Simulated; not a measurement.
# The cost of calculations on Mg5Ir3

The system is a crystal of composition Mg5Ir3. A run at the r²SCAN level (8 atoms, 8×8×8 k mesh) needed 3.6 min, on 1 thread of an Intel Xeon Platinum 8259CL (Cascade Lake). Every run below took under five minutes.

Cell: 8 atoms, space group Im-3m, edges of 5.492 Å, angles of 109.5°, 15.94 Å³ per atom. Single points with forces and stress, run with an electronic-structure code. Settings: no spin polarisation. Hardware for each run: 1 thread of an Intel Xeon Platinum 8259CL (Cascade Lake).

| Method | Basis | k mesh | Gap (eV) | Pressure (GPa) | Wall time | Notes |
| --- | --- | --- | --- | --- | --- | --- |
| PBE | PAW, 420 eV | 6×6×6 | none | 0.0 | 5.1 s |  |
| PBEsol | PAW, 420 eV | 8×8×8 | none | −3.7 | 2.4 min | also bands on a path, DOS, Bader charges, populations and fields on a grid |
| r²SCAN | PAW, 500 eV | 8×8×8 | none | −3.0 | 3.6 min | also bands on a path, DOS, Bader charges, populations and fields on a grid |

No ratio to PBE is drawn for r²SCAN, since the runs differ in settings.

The r²SCAN run was launched with `dft run input.yaml --threads 1 --pin off --max-ram 2560MiB --backend cpu --events-out ev --progress --plain --runs-dir out`.

Each time is the wall time of a single run on a host shared with other jobs, which makes it rough. The program was a development build of December 2026, and later builds may differ in speed. The results hold for the settings shown, and need not be converged.
